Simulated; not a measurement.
# VF3 at 2 levels of theory: results, times and hardware

The system is a crystal of composition VF3. A relaxation of cell and atoms at the r²SCAN level (4 atoms, 6×6×4 k mesh) finished in 32 s, on 1 thread of a virtual AMD Turin (Zen 5). Every run below took under a minute.

Starting cell: 4 atoms, space group P6/mmm, edges of 3.816, 3.816 and 4.027 Å, angles of 90°, 90° and 120°, 12.69 Å³ per atom. Relaxations of cell and atoms, run with an electronic-structure code. Further output: populations. Settings: a 6×6×4 k mesh; spin-polarised.
- PBE (plane waves to 420 eV with PAW): 25 s on 1 thread of an Arm Neoverse V1; relaxed volume 11.74 Å³/atom, no gap, net moment 2.00 μB
- r²SCAN (plane waves to 500 eV with PAW): 32 s on 1 thread of a virtual AMD Turin (Zen 5); relaxed volume 11.37 Å³/atom, gap 0.30 eV, net moment 2.00 μB

No cost ratio is given, since the runs differ in hardware and settings.

The r²SCAN run was launched with `dft run input.yaml --threads 1 --pin off --max-ram 3072MiB --backend cpu --events-out ev --progress --plain --runs-dir out`.

Times are wall-clock times, each measured once on a shared host, where other jobs can slow it. The times of the program are those of a development build of December 2026. Gaps are read on the k mesh, which can miss the band edges. Some runs may not have reached the lowest state. Results belong to these settings; their convergence is not shown here.
